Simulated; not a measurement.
# What PBE and PBE0 cost for TeOCl2

TeOCl2 has 4 atoms, and is taken here as neutral and with spin multiplicity 3, which need not be its ground state. A run at the PBE0-D4/def2-TZVP level (155 basis functions) took 13 s, on 4 threads of an Arm Neoverse V1. Every run below took under a minute.

Neighbour distances: Te–Cl 2.42 Å, Te–O 1.83 Å. Single points, run with an electronic-structure code. Settings: def2-TZVP (155 functions); unrestricted; no search from other starts; core potential. Each run used 4 threads of an Arm Neoverse V1.
- PBE-D4 (started from an earlier run): 5.5 s; energy −1263.16936 hartree
- r²SCAN-D4 (started from an earlier run): 15 s; energy −1263.61918 hartree
- PBE0-D4: 13 s; energy −1263.23423 hartree

No ratio to PBE-D4 is drawn for r²SCAN-D4 or PBE0-D4, because of different settings or a start from an earlier run.

The PBE0-D4 run was launched with `dft run in.yaml --threads 4 --pin off --events-out ev --progress --plain --max-ram 3916MiB`.

Times are wall-clock times, each measured once on a host shared with other jobs, which makes it rough. The times of the program are those of a development build of December 2026. The results hold for the settings shown, and need not be converged.
